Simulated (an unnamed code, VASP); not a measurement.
# How long does r²SCAN take for CaGa2P2?

The system is a crystal of composition CaGa2P2. A relaxation of cell and atoms at the r²SCAN+rVV10 level (5 atoms, 8×8×8 k mesh) took 63 s in the unnamed code, on 2 threads of an Arm Neoverse V1.

Starting cell: 5 atoms, space group R-3m, edges of 8.387 Å, angles of 26.4°, 20.57 Å³ per atom. Relaxation of cell and atoms, computed with the unnamed code. Settings: plane waves to 500 eV with PAW; an 8×8×8 k mesh; no spin polarisation. r²SCAN+rVV10 took 63 s on 2 threads of an Arm Neoverse V1. Result: relaxed volume 20.75 Å³/atom, gap 0.32 eV.

The cell is the same as at the start above. Single point with forces and stress, computed with VASP 6.6.1. Settings: plane waves to 500 eV with PAW (Ca_sv, Ga_d, P); a 6×6×6 k mesh; no spin polarisation; PBEsol. Result: no gap, pressure 0.1 GPa, largest force 0.015 eV/Å.

The r²SCAN+rVV10 run was launched with `dft run input.yaml --threads 2 --pin off --max-ram 2211MiB --backend cpu --events-out ev --progress --plain --runs-dir out`.

Times are wall-clock times, each measured once on a shared host, where other jobs can slow it. The unnamed code was a development build of December 2026, and later builds may differ in speed. Gaps are read on the k mesh, which can miss the band edges. The results hold for the settings shown, and need not be converged.
